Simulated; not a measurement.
# How long does PBE0 take for Li7Sn?

Li7Sn has 8 atoms, and is taken here with a charge of +1 and with spin multiplicity 1. A run at the PBE0-D4/def2-TZVP level (148 basis functions) needed 1.1 s, on 4 threads of an Intel Xeon Platinum 8488C (Sapphire Rapids), building on an earlier run. Every run below took under ten seconds.

Neighbour distances: Li–Sn 2.66 to 2.72 Å, Li–Li 2.83 to 3.19 Å. Single points, computed with an electronic-structure code. Settings: def2-TZVP (148 functions); no search from other starts; core potential; started from an earlier run. Each run used 4 threads of an Intel Xeon Platinum 8488C (Sapphire Rapids).
- PBE-D4: 0.85 s; energy −266.70801 hartree, HOMO–LUMO gap 1.01 eV
- r²SCAN-D4: 1.4 s; energy −266.91121 hartree, HOMO–LUMO gap 1.16 eV
- PBE0-D4: 1.1 s; energy −266.74534 hartree, HOMO–LUMO gap 2.00 eV

No ratio to PBE-D4 is drawn for r²SCAN-D4 or PBE0-D4, because of a start from an earlier run.

The PBE0-D4 run was launched with `dft run in.yaml --threads 4 --pin off --events-out ev --progress --plain --max-ram 3916MiB`.

Each time is the wall time of a single run on a host shared with other jobs, which makes it rough. The program was a development build of December 2026, and later builds may differ in speed. Results belong to these settings; their convergence is not shown here.
